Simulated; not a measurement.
# How long does PBE0 take for KBr?

KBr has 2 atoms, and is taken here with a charge of −1 and with spin multiplicity 2. A run at the PBE0-D4/def2-SVPD level (68 basis functions) needed 6.6 s, on 2 threads of an Arm Neoverse V1.

Neighbour distances: K–Br 3.02 Å. Single points, computed with an electronic-structure code. Settings: unrestricted. Each run used 2 threads of an Arm Neoverse V1.

| Method | Basis | Energy (hartree) | Wall time | Notes |
| --- | --- | --- | --- | --- |
| LDA | def2-TZVPPD | −3168.89087 | 3.4 s |  |
| PBE-D4 | def2-TZVPPD | −3173.58279 | 7.0 s |  |
| r²SCAN-D4 | def2-TZVPPD | −3174.13653 | 13 s |  |
| B3LYP-D4 | def2-TZVPPD | −3174.23636 | 8.1 s |  |
| PBE0-D4 | def2-SVPD (68 functions) | −3173.33823 | 6.6 s |  |
| ωB97M-V | def2-TZVPPD | −3174.01226 | 18 s |  |
| B2PLYP | def2-TZVPPD | −3173.65622 | 4.5 s | 14 frozen orbitals |

No ratio to PBE-D4/def2-TZVPPD is drawn for the higher levels, because of different settings or searches for a lower state.

The PBE0-D4/def2-SVPD run was launched with `dft run input.yaml --threads 2 --pin off --max-ram 5120MiB --backend cpu --events-out ev --progress --plain --runs-dir out`.

Each time is the wall time of a single run on a host shared with other jobs, which makes it rough. The times of the program are those of a development build of December 2026. Unless noted, its times include a search for a lower state from other starts. The results hold for the settings shown, and need not be converged.
